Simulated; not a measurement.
# The cost of calculations on Hg3F

The system is a crystal of composition Hg3F. A run at the PBE0-D4 level (4 atoms, 4×4×4 k mesh) needed 24 s, on 2 threads of an Intel Xeon Platinum 8488C (Sapphire Rapids).

Cell: 4 atoms, space group Pm-3m, edges of 4.421 Å, angles of 90°, 21.61 Å³ per atom. Single points with forces and stress, run with an electronic-structure code. Settings: plane waves to 420 eV with PAW; no spin polarisation.
- PBE (6×6×6 mesh): 2.8 s on 2 threads of an Intel Xeon at 2.5 GHz (Skylake/Cascade Lake); no gap, pressure −0.3 GPa
- PBE0-D4 (4×4×4 mesh; also DOS and fields on a grid): 24 s on 2 threads of an Intel Xeon Platinum 8488C (Sapphire Rapids); no gap, pressure −4.0 GPa

No ratio is drawn from the two times, since the runs differ in hardware and settings.

The PBE0-D4 run was launched with `dft run input.yaml --threads 2 --pin off --max-ram 5632MiB --backend cpu --events-out ev --progress --plain --runs-dir out`.

Times are wall-clock times, each measured once on a shared host, where other jobs can slow it. The times of the program are those of a development build of December 2026. The results hold for the settings shown, and need not be converged.
